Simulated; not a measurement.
# C3H10AsCu at 3 levels of theory: results, times and hardware

C3H10AsCu has 15 atoms, and is taken here with a charge of −1 and with spin multiplicity 2. A run at the B2PLYP/def2-TZVPD level (303 basis functions) needed 94 s, on 4 threads of an Intel Xeon at 2.6 GHz, building on an earlier run. Every run below took under five minutes.

Neighbour distances: Cu–As 2.31 Å, C–As 1.96 to 1.97 Å, Cu–H 1.52 Å, C–H 1.11 Å. Single points, run with an electronic-structure code. Settings: def2-TZVPD (303 functions); unrestricted; no search from other starts. Hardware for each run: 4 threads of an Intel Xeon at 2.6 GHz.

| Method | Energy (hartree) | Wall time | Notes |
| --- | --- | --- | --- |
| PBE-D4 | −3996.03642 | 26 s | started from an earlier run |
| PBE0-D4 | −3996.11026 | 3.1 min |  |
| B2PLYP | −3995.96497 | 94 s | 21 frozen orbitals; started from an earlier run |

No ratio to PBE-D4 is drawn for PBE0-D4 or B2PLYP, because of different settings or a start from an earlier run. The highest filled level lies above zero in at least one run, where the extra charge is then held only by the finite basis.

The B2PLYP run was launched with `dft run in.yaml --threads 4 --pin off --events-out ev --progress --plain --max-ram 4787MiB`.

Times are wall-clock times, each measured once on a shared host, where other jobs can slow it. The program was a development build of December 2026, and later builds may differ in speed. The results hold for the settings shown, and need not be converged.
